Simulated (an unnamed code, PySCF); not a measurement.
# Timings for B2: PBE, full CI and more

B2 has 2 atoms, and is taken here with a charge of −1 and with spin multiplicity 2. A run at the full CI/aug-cc-pVDZ level (46 basis functions) took 2.4 min in the unnamed code, on one NVIDIA H100 GPU and 5 threads of an AMD EPYC 7R13 (Zen 3).

Neighbour distances: B–B 1.62 Å. Single points, computed with the unnamed code.

| Method | Basis | Energy (hartree) | Correlation energy (hartree) | Wall time | Hardware | Notes |
| --- | --- | --- | --- | --- | --- | --- |
| PBE | aug-cc-pVTZ (92 functions) | −49.41194 | – | 30 s | 1 × NVIDIA H100 + 2 threads, AMD EPYC 7R13 (Zen 3) | unrestricted |
| r²SCAN | aug-cc-pVTZ (92 functions) | −49.46298 | – | 16 s | 1 × NVIDIA H100 + 2 threads, AMD EPYC 7R13 (Zen 3) | unrestricted |
| HF | aug-cc-pVTZ (92 functions) | −49.17618 | – | 4.6 s | 1 thread, AMD EPYC 7R13 (Zen 3) | unrestricted |
| B3LYP | aug-cc-pVTZ (92 functions) | −49.49992 | – | 29 s | 1 × NVIDIA H100 + 2 threads, AMD EPYC 7R13 (Zen 3) | unrestricted |
| PBE0 | aug-cc-pVTZ (92 functions) | −49.41736 | – | 20 s | 1 × NVIDIA H100 + 2 threads, AMD EPYC 7R13 (Zen 3) | unrestricted |
| ωB97M-V | aug-cc-pVTZ (92 functions) | −49.45626 | – | 17 s | 1 × NVIDIA H100 + 2 threads, AMD EPYC 7R13 (Zen 3) | unrestricted |
| B2PLYP | aug-cc-pVTZ (92 functions) | −49.43265 | – | 43 s | 1 × NVIDIA H100 + 2 threads, AMD EPYC 7R13 (Zen 3) | 2 frozen orbitals; unrestricted |
| RPA@PBE | aug-cc-pVTZ (92 functions) | −49.46584 | −0.31978 | 32 s | 1 × NVIDIA H100 + 2 threads, AMD EPYC 7R13 (Zen 3) | 2 frozen orbitals; unrestricted |
| full CI | aug-cc-pVDZ (46 functions) | −49.32359 | – | 2.4 min | 1 × NVIDIA H100 + 5 threads, AMD EPYC 7R13 (Zen 3) | 2 frozen orbitals; restricted open-shell |

No ratio to PBE/aug-cc-pVTZ is drawn for the higher levels, because of different hardware or settings or searches for a lower state. The highest filled level lies above zero in at least one run, where the extra charge is then held only by the finite basis. ⟨S²⟩ of the unrestricted determinant reaches 2.00, against 0.75 for a pure spin state.

Another geometry was used too. Neighbour distances: B–B 1.41 Å. Single points, computed with PySCF 2.14.0. Settings: aug-cc-pVTZ (92 functions); unrestricted.

| Method | Energy (hartree) | Correlation energy (hartree) | Notes |
| --- | --- | --- | --- |
| PBE | −49.37929 | – |  |
| r²SCAN | −49.42080 | – |  |
| PBE0 | −49.37545 | – |  |
| B2PLYP | −49.40642 | – | 2 frozen orbitals |
| CCSD(T) | −49.33206 | −0.24896 | 2 frozen orbitals |

The highest filled level lies above zero in at least one run, where the extra charge is then held only by the finite basis.

The geometry is the same as just above. Single points, run with the unnamed code. Settings: 3-21G (18 functions); unrestricted. Each run used 1 thread of an Arm Neoverse N1.

| Method | Energy (hartree) | Correlation energy (hartree) | Wall time | Notes |
| --- | --- | --- | --- | --- |
| PBE | −49.06751 | – | 6.6 s |  |
| MP2 | −48.90402 | −0.06223 | 0.66 s | 2 frozen orbitals |

No ratio is drawn from the two times, because of searches for a lower state. ⟨S²⟩ of the unrestricted determinant reaches 1.94, against 0.75 for a pure spin state.

The full CI/aug-cc-pVDZ run was launched with `dft run in.yaml --threads 5 --pin off --events-out ev --progress --plain --max-ram 130560MiB --backend cuda --devices 0, --max-vram 75GiB`.

Each time is the wall time of a single run on a host shared with other jobs, which makes it rough. Other jobs may have used the GPU too. The times of the unnamed code are those of a development build of December 2026. Unless noted, its times include a search for a lower state from other starts. The results hold for the settings shown, and need not be converged.
